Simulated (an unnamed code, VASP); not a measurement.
The cost of calculations on Rb2ZnTe2

The system is a crystal of composition Rb2ZnTe2. A relaxation of cell and atoms at the r²SCAN+rVV10 level (5 atoms, 6×6×6 k mesh) finished in 4.7 min in the unnamed code, on 2 threads of an Intel Xeon at 2.5 GHz (Skylake/Cascade Lake).

Starting cell: 5 atoms, space group Immm, edges of 7.028 Å, angles of 146.1°, 106° and 83.9°, 36.23 Å³ per atom. Relaxation of cell and atoms, run with the unnamed code. Settings: plane waves to 500 eV with PAW; a 6×6×6 k mesh; no spin polarisation. r²SCAN+rVV10 took 4.7 min on 2 threads of an Intel Xeon at 2.5 GHz (Skylake/Cascade Lake). Result: relaxed volume 36.55 Å³/atom, gap 0.78 eV.

The cell is the same as at the start above. Single point with forces, stress and fields on a grid, run with VASP 6.6.1. Settings: plane waves to 500 eV with PAW (Rb_sv, Te, Zn); a 6×6×6 k mesh; no spin polarisation; PBEsol. Result: gap 0.35 eV, pressure 0.1 GPa, largest force 0.015 eV/Å.

The r²SCAN+rVV10 run was launched with:
    dft run input.yaml --threads 2 --pin off --max-ram 2211MiB --backend cpu --events-out ev --progress --plain --runs-dir out

Each time is the wall time of a single run on a host shared with other jobs, which makes it rough. The unnamed code was a development build of December 2026, and later builds may differ in speed. Gaps are read on the k mesh, which can miss the band edges. Results belong to these settings; their convergence is not shown here.
